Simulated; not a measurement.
The cost of calculations on CHLiPSb

CHLiPSb has 5 atoms, and is taken here as neutral and with spin multiplicity 1. A run at the CCSD(T)/def2-TZVPP level (156 basis functions) needed 2.2 min, on 1 thread of an Arm Neoverse N1.

Neighbour distances include: C–Sb 2.08 Å, Li–Sb 2.77 Å, C–P 1.59 Å, Li–P 2.56 Å. Single points, computed with an electronic-structure code. Settings: core potential. Each run used 1 thread of an Arm Neoverse N1.

Method   Basis                       Energy (hartree)  Correlation energy (hartree)  HOMO–LUMO gap (eV)  Dipole (D)  Wall time  Notes
PBE0     def2-TZVPD (162 functions)  −627.64508        –                             3.44                4.80        15 s       also forces
CCSD(T)  def2-TZVPP (156 functions)  −626.62142        −0.73198                      –                   –           2.2 min    10 frozen orbitals

No cost ratio is given, since the runs differ in settings.

The CCSD(T)/def2-TZVPP run was launched with:
    dft run input.yaml --threads 1 --pin off --max-ram 2610MiB --events-out events.jsonl --progress --plain --runs-dir runs

Times are wall-clock times, each measured once on a shared host, where other jobs can slow it. The program was a development build of December 2026, and later builds may differ in speed. Unless noted, its times include a search for a lower state from other starts. Results belong to these settings; their convergence is not shown here.
